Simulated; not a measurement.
# Ti2Al at 8 levels of theory: results, times and hardware

Ti2Al has 3 atoms, and is taken here with a charge of −1 and with spin multiplicity 5, which need not be its ground state. A run at the RPA@PBE/def2-TZVPD level (139 basis functions) finished in 3.6 s, on 4 threads of an AMD EPYC 7B13 (Zen 3), building on an earlier run. Every run below took under a minute.

Neighbour distances: Ti–Ti 1.96 Å, Ti–Al 2.66 Å. Single points, computed with an electronic-structure code. Settings: unrestricted; no search from other starts. Each run used 4 threads of an AMD EPYC 7B13 (Zen 3).

| Method | Basis | Energy (hartree) | Correlation energy (hartree) | Wall time | Notes |
| --- | --- | --- | --- | --- | --- |
| PBE-D4 | def2-TZVPD (139 functions) | −1940.69771 | – | 2.4 s | started from an earlier run |
| revPBE-D4 | def2-TZVPD (139 functions) | −1941.02483 | – | 2.4 s | started from an earlier run |
| r²SCAN-D4 | def2-TZVPD (139 functions) | −1941.15472 | – | 14 s | started from an earlier run |
| HF | STO-3G (45 functions) | −1917.91124 | – | 1.1 s |  |
| B3LYP-D4 | def2-TZVPD (139 functions) | −1941.27764 | – | 9.0 s | started from an earlier run |
| PBE0-D4 | def2-TZVPD (139 functions) | −1940.70359 | – | 11 s | started from an earlier run |
| ωB97M-V | def2-TZVPD (139 functions) | −1941.04986 | – | 40 s | started from an earlier run |
| RPA@PBE | def2-TZVPD (139 functions) | −1939.71412 | −1.33834 | 3.6 s | 15 frozen orbitals; started from an earlier run |

No ratio to PBE-D4/def2-TZVPD is drawn for the higher levels, because of a start from an earlier run. The highest filled level lies above zero in at least one run, where the extra charge is then held only by the finite basis.

The RPA@PBE/def2-TZVPD run was launched with `dft run in.yaml --threads 4 --pin off --events-out ev --progress --plain --max-ram 3916MiB`.

Each time is the wall time of a single run on a host shared with other jobs, which makes it rough. The program was a development build of December 2026, and later builds may differ in speed. The results hold for the settings shown, and need not be converged.
